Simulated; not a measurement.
# How long does PBE0 take for C12H9IO?

C12H9IO has 23 atoms, and is taken here with a charge of +1 and with spin multiplicity 2. A run at the PBE0-D4/def2-SVP level (253 basis functions) took 34 s, on 4 threads of an Arm Neoverse V2.

Neighbour distances include: O–I 2.15 Å, C–I 2.11 to 2.18 Å, C–C 1.38 to 1.47 Å, O–H 0.97 Å. Single points, computed with an electronic-structure code. Settings: def2-SVP (253 functions); unrestricted; no search from other starts; core potential. Each run used 4 threads of an Arm Neoverse V2.

| Method | Energy (hartree) | Wall time | Notes |
| --- | --- | --- | --- |
| PBE-D4 | −834.21644 | 13 s | started from an earlier run |
| BHLYP-D4 | −834.48648 | 31 s | started from an earlier run |
| PBE0-D4 | −834.25590 | 34 s |  |

No ratio to PBE-D4 is drawn for BHLYP-D4 or PBE0-D4, because of different settings or a start from an earlier run.

The PBE0-D4 run was launched with `dft run in.yaml --threads 4 --pin off --events-out ev --progress --plain --max-ram 6963MiB`.

Each time is the wall time of a single run on a host shared with other jobs, which makes it rough. The program was a development build of December 2026, and later builds may differ in speed. The results hold for the settings shown, and need not be converged.
